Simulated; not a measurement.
# PaAs at 2 levels of theory: results, times and hardware

The system is a crystal of composition PaAs. A run at the r²SCAN level (2 atoms, 10×10×10 k mesh) needed 21 s, on 2 threads of an Arm Neoverse V1. Every run below took under a minute.

Cell: 2 atoms, space group Fm-3m, edges of 4.094 Å, angles of 60°, 24.25 Å³ per atom. Single points with forces and stress, computed with an electronic-structure code. Settings: a 10×10×10 k mesh. Each one ran with 2 threads of an Arm Neoverse V1.
- PBE (plane waves to 420 eV with PAW; no spin polarisation): 1.4 s; no gap, pressure 0.0 GPa
- r²SCAN (plane waves to 500 eV with PAW; spin-polarised; also populations and fields on a grid): 21 s; no gap, pressure −0.5 GPa

No cost ratio is given, since the runs differ in settings.

The r²SCAN run was launched with `dft run input.yaml --threads 2 --pin off --max-ram 3072MiB --backend cpu --events-out ev --progress --plain --runs-dir out`.

Times are wall-clock times, each measured once on a host shared with other jobs, which makes it rough. The times of the program are those of a development build of December 2026. With spin, its times can include a search for a lower state. Some runs may not have reached the lowest state. The results hold for the settings shown, and need not be converged.
